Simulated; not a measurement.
# The cost of calculations on TiMo3Si8

The system is a crystal of composition TiMo3Si8. A run at the r²SCAN level (12 atoms, 10×10×6 k mesh) finished in 5.3 min, on 4 threads of an AMD EPYC (Zen 3). Every run below took under ten minutes.

Cell: 12 atoms, space group C222, edges of 4.741, 4.741 and 8.597 Å, angles of 90°, 90° and 121.3°, 13.76 Å³ per atom. Single points with forces, stress, bands on a path, DOS, populations and fields on a grid, computed with an electronic-structure code. Settings: a 10×10×6 k mesh; no spin polarisation. Hardware for each run: 4 threads of an AMD EPYC (Zen 3).

| Method | Basis | Gap (eV) | Pressure (GPa) | Largest force (eV/Å) | Wall time |
| --- | --- | --- | --- | --- | --- |
| PBE | PAW, 420 eV | none | 0.0 | 0.005 | 2.9 min |
| r²SCAN | PAW, 500 eV | none | −3.2 | 0.107 | 5.3 min |

No ratio is drawn from the two times, since the runs differ in settings.

The r²SCAN run was launched with `dft run input.yaml --threads 4 --pin off --max-ram 8192MiB --backend cpu --events-out ev --progress --plain --runs-dir out`.

Times are wall-clock times, each measured once on a shared host, where other jobs can slow it. The times of the program are those of a development build of December 2026. The results hold for the settings shown, and need not be converged.
